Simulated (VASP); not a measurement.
# How long does r²SCAN take for Mn3HgN?

The system is a crystal of composition Mn3HgN. A run at the r²SCAN level (5 atoms, 10×10×10 k mesh) needed 10 min in VASP, with 1 MPI rank on an Intel Xeon.

Cell: 5 atoms, space group Pm-3m, edges of 4.045 Å, angles of 90°, 13.23 Å³ per atom. Single points with populations, computed with VASP 6.6.1. Settings: spin-polarised.

| Method | Basis | k mesh | Gap (eV) | Pressure (GPa) | Net moment (μB) | Wall time | Hardware | Notes |
| --- | --- | --- | --- | --- | --- | --- | --- | --- |
| PBE | PAW (Hg, Mn_pv, N), 520 eV | 7×7×7 | none | −0.9 | 9.71 | 1.8 min | 1 MPI rank, Intel Xeon Platinum 8259CL (Cascade Lake) |  |
| PBEsol+U | PAW (Hg, Mn_pv, N), 600 eV | 7×7×7 | none | 14.3 | 12.03 | 64 s | 1 MPI rank, Intel Xeon | U = 4 eV on Mn |
| r²SCAN | PAW (Hg, Mn_pv, N), 660 eV | 10×10×10 | none | 3.0 | 10.77 | 10 min | 1 MPI rank, Intel Xeon |  |

No ratio to PBE is drawn for r²SCAN, since the runs differ in hardware and settings. The time of r²SCAN includes a first step with PBE, which took 2.6 min.

Each step of the r²SCAN run was launched with `mpirun -np 1 vasp_std > vasp.out`.

Times are wall-clock times, each measured once on a host shared with other jobs, which makes it rough. The results hold for the settings shown, and need not be converged.
